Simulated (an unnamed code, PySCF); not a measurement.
The cost of calculations on C4H4N2O2S

C4H4N2O2S (SMILES COC(=O)c1nncs1) has 13 atoms, and is taken here as neutral and with spin multiplicity 1.

Neighbour distances include: C–S 1.73 to 1.75 Å, C–O 1.20 to 1.42 Å, N–N 1.31 Å, C–N 1.29 Å. Single points, computed with the unnamed code. Each one ran with 4 threads of an Arm Neoverse V1.

Method     Basis                     Energy (hartree)  Wall time  Notes
r²SCAN-D4  def2-SVP (150 functions)  −812.26882        2.2 s      no search from other starts
HF         STO-3G (53 functions)     −800.23946        0.26 s

No cost ratio is given, since the runs differ in settings.

Another geometry was used too. Neighbour distances include: C–S 1.73 to 1.75 Å, C–O 1.21 to 1.42 Å, N–N 1.31 Å, C–N 1.29 Å. NMR calculation with field gradients, run with PySCF 2.14.0 (with in-house routines). Settings: pcSseg-1 (180 functions); density fitting; PBE0. Result: mean C shielding 50.2 ppm, mean H shielding 26.31 ppm, HOMO–LUMO gap 5.56 eV.

The r²SCAN-D4/def2-SVP run was launched with:
    dft run input.yaml --threads 4 --pin off --max-ram 7830MiB --events-out events.jsonl --progress --plain --runs-dir runs

Each time is the wall time of a single run on a host shared with other jobs, which makes it rough. The times of the unnamed code are those of a development build of December 2026. Unless noted, its times include a search for a lower state from other starts. The results hold for the settings shown, and need not be converged.
